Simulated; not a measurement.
# Timings for CH8GeSSi: r²SCAN, CCSD(T) and more

CH8GeSSi (SMILES C[SiH2][S][GeH3]) has 12 atoms, and is taken here as neutral and with spin multiplicity 1. A run at the CCSD(T)/def2-SVP level (122 basis functions) needed 16 s, on 2 threads of an Arm Neoverse V1. Every run below took under a minute.

Neighbour distances include: Ge–S 2.25 Å, Si–S 2.16 Å, Si–C 1.88 Å, Ge–H 1.54 Å. Single points, run with an electronic-structure code. Hardware for each run: 2 threads of an Arm Neoverse V1.
- PBE0 (def2-TZVPD, 252 functions; also forces): 14 s; energy −2807.11834 hartree, HOMO–LUMO gap 6.79 eV, dipole 0.88 D
- MP2 (def2-TZVPP, 275 functions; 20 frozen orbitals): 9.0 s; energy −2805.19811 hartree, correlation energy −0.74558 hartree
- CCSD(T) (def2-SVP, 122 functions; 20 frozen orbitals): 16 s; energy −2804.58837 hartree, correlation energy −0.68754 hartree

No ratio to PBE0/def2-TZVPD is drawn for MP2/def2-TZVPP or CCSD(T)/def2-SVP, since the runs differ in settings.

Another geometry was used too. Neighbour distances include: Ge–S 2.19 Å, Si–S 2.17 Å, Si–C 1.89 Å, Ge–H 1.50 Å. Single point, computed with an electronic-structure code. Settings: def2-SVP (122 functions); no search from other starts. r²SCAN-D4 took 2.8 s on 2 threads of an Arm Neoverse V1. Result: energy −2807.06081 hartree.

The CCSD(T)/def2-SVP run was launched with `dft run input.yaml --threads 2 --pin off --max-ram 4350MiB --events-out events.jsonl --progress --plain --runs-dir runs`.

Times are wall-clock times, each measured once on a shared host, where other jobs can slow it. The times of the program are those of a development build of December 2026. Unless noted, its times include a search for a lower state from other starts. Results belong to these settings; their convergence is not shown here.
